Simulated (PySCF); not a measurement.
How long does B3LYP take for C3H7NSi2?

C3H7NSi2 (SMILES N#CC([SiH3])=C[SiH3]) has 13 atoms, and is taken here as neutral and with spin multiplicity 1. An NMR calculation at the B3LYP/pcSseg-1 level (151 basis functions) finished in 14 s in PySCF, on 1 thread of an Arm Neoverse V2. Every run below took under a minute.

Neighbour distances include: Si–C 1.88 to 1.90 Å, C–N 1.16 Å, C–C 1.35 to 1.43 Å, Si–H 1.49 Å. NMR calculations, computed with PySCF 2.14.0 (with in-house routines). Settings: pcSseg-1 (151 functions); density fitting. Hardware for each run: 1 thread of an Arm Neoverse V2.

Method  Mean C shielding (ppm)  Mean H shielding (ppm)  HOMO–LUMO gap (eV)  Wall time
KT3     52.2                    26.67                   4.05                19 s
PBE     39.0                    26.34                   4.01                19 s
B3LYP   36.2                    26.67                   5.57                14 s
PBE0    41.2                    26.45                   5.97                14 s
WP04    31.0                    27.34                   5.05                15 s

At the same numerical settings on the same kind of machine, PBE0 took about 0.71 times as long as PBE. A ratio under one can come from fewer iterations or a quieter host.

Times are wall-clock times, each measured once on a host shared with other jobs, which makes it rough. Results belong to these settings; their convergence is not shown here.
